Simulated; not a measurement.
Timings for LiCrSe2: PBE and r²SCAN

The system is a crystal of composition LiCrSe2. A run at the r²SCAN level (4 atoms, 9×9×9 k mesh) needed 21 s, on 1 thread of an Intel Xeon Platinum 8375C (Ice Lake). Every run below took under a minute.

Cell: 4 atoms, space group R-3m, edges of 6.624 Å, angles of 32.5°, 18.67 Å³ per atom. Single points with forces and stress, computed with an electronic-structure code. Settings: a 9×9×9 k mesh; no spin polarisation. Hardware for each run: 1 thread of an Intel Xeon Platinum 8375C (Ice Lake).

Method  Basis        Gap (eV)  Pressure (GPa)  Largest force (eV/Å)  Wall time
PBE     PAW, 420 eV  none      −5.0            0.308                 7.1 s
r²SCAN  PAW, 500 eV  none      −5.9            0.355                 21 s

No cost ratio is given, since the runs differ in settings.

The r²SCAN run was launched with:
    dft run input.yaml --threads 1 --pin off --max-ram 2560MiB --backend cpu --events-out ev --progress --plain --runs-dir out

Each time is the wall time of a single run on a shared host, where other jobs can slow it. The times of the program are those of a development build of December 2026. The results hold for the settings shown, and need not be converged.
